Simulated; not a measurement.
# YGa25As27 at 3 levels of theory: results, times and hardware

The system is a supercell of composition YGa25As27 with a charge of −3 per cell. A run at the HSE06 level (53 atoms, 1×1×1 shifted k mesh) took 39 s, on one NVIDIA H100 GPU and 2 threads of an AMD EPYC 7R13 (Zen 3). Every run below took under a minute.

Cell: 53 atoms, edges of 12.017 Å, angles of 60°, 23.15 Å³ per atom. Single points with forces, run with an electronic-structure code. Settings: no spin polarisation. Hardware for each run: one NVIDIA H100 GPU and 2 threads of an AMD EPYC 7R13 (Zen 3).

| Method | Basis | k mesh | Gap (eV) | Largest force (eV/Å) | Wall time |
| --- | --- | --- | --- | --- | --- |
| PBE | PAW (an earlier set), 420 eV | 2×2×2 shifted | 0.49 | 0.311 | 4.1 s |
| r²SCAN | PAW (an earlier set), 500 eV | 1×1×1 shifted | 0.82 | 0.437 | 3.7 s |
| HSE06 | PAW (an earlier set), 420 eV | 1×1×1 shifted | – | 0.344 | 39 s |

No ratio to PBE is drawn for r²SCAN or HSE06, since the runs differ in settings. At one k point in this cell, the results of HSE06 may be off.

Each time is the wall time of a single run on a host shared with other jobs, which makes it rough. Other jobs may have used the GPU too. The program was a development build of December 2026, and later builds may differ in speed. Gaps lie between the cell's highest filled and lowest empty level on the k mesh. The results hold for the settings shown, and need not be converged.
